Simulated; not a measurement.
# The cost of calculations on HO4I

The system is a crystal of composition HO4I. A relaxation of cell and atoms at the r²SCAN+rVV10 level (6 atoms, 8×8×8 k mesh) took 4.4 min, on 2 threads of an Intel Xeon at 2.5 GHz (Skylake/Cascade Lake).

Starting cell: 6 atoms, space group I-4, edges of 4.879 Å, angles of 122.4°, 122.4° and 85.8°, 13.15 Å³ per atom. Relaxation of cell and atoms, run with an electronic-structure code. Settings: plane waves to 500 eV with PAW; an 8×8×8 k mesh; no spin polarisation. r²SCAN+rVV10 took 4.4 min on 2 threads of an Intel Xeon at 2.5 GHz (Skylake/Cascade Lake). Result: relaxed volume 12.28 Å³/atom, gap 2.39 eV.

Starting cell: 6 atoms, space group I-4, edges of 4.953 Å, angles of 121.9°, 121.9° and 86.8°, 13.90 Å³ per atom. Relaxation of cell and atoms, run with an electronic-structure code. Further output: fields on a grid. Settings: plane waves to 420 eV with PAW; a 6×6×6 k mesh; no spin polarisation. PBEsol took 52 s on 2 threads of an Arm Neoverse V2. Result: relaxed volume 13.17 Å³/atom, gap 1.80 eV.

The r²SCAN+rVV10 run was launched with `dft run input.yaml --threads 2 --pin off --max-ram 2211MiB --backend cpu --events-out ev --progress --plain --runs-dir out`.

Each time is the wall time of a single run on a shared host, where other jobs can slow it. The program was a development build of December 2026, and later builds may differ in speed. Gaps are read on the k mesh, which can miss the band edges. The results hold for the settings shown, and need not be converged.
